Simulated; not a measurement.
# How long does CCSD(T) take for C8H14?

C8H14 (SMILES C=CCC1CCCC1) has 22 atoms, and is taken here as neutral and with spin multiplicity 1. A run at the CCSD(T)/cc-pVDZ level (174 basis functions) needed 2.0 min, on 4 threads of an Arm Neoverse V1. Every run below took under five minutes.

Neighbour distances: C–C 1.33 to 1.55 Å, C–H 1.08 to 1.10 Å. Single points, computed with an electronic-structure code. Each run used 4 threads of an Arm Neoverse V1.

| Method | Basis | Energy (hartree) | Dipole (D) | Wall time | Notes |
| --- | --- | --- | --- | --- | --- |
| PBE-D4 | def2-TZVPP | −312.95001 | 0.45 | 8.9 s | also forces |
| r²SCAN-D4 | def2-TZVPP | −313.18178 | 0.47 | 15 s | also forces |
| B3LYP-D4 | def2-TZVPP | −313.41671 | 0.43 | 25 s | also forces |
| PBE0-D4 | def2-TZVPP | −313.00432 | 0.43 | 24 s | also forces |
| ωB97M-V | def2-TZVPP | −313.20854 | 0.40 | 44 s | also forces |
| B2PLYP | def2-TZVPP | −313.07344 | – | 29 s |  |
| MP2 | cc-pVTZ (428 functions) | −312.54091 | – | 19 s |  |
| CCSD(T) | cc-pVDZ (174 functions) | −312.35115 | – | 2.0 min |  |

With matching settings and hardware, r²SCAN-D4/def2-TZVPP took about 1.7 times as long as PBE-D4/def2-TZVPP, and ωB97M-V/def2-TZVPP about 5.0 times. No ratio to PBE-D4/def2-TZVPP is drawn for B2PLYP/def2-TZVPP, MP2/cc-pVTZ or CCSD(T)/cc-pVDZ, since the runs differ in settings.

The CCSD(T)/cc-pVDZ run was launched with `dft run input.yaml --threads 4 --pin off --max-ram 11264MiB --backend cpu --events-out ev --progress --plain --runs-dir out`.

Each time is the wall time of a single run on a shared host, where other jobs can slow it. The times of the program are those of a development build of December 2026. Unless noted, its times include a search for a lower state from other starts. Results belong to these settings; their convergence is not shown here.
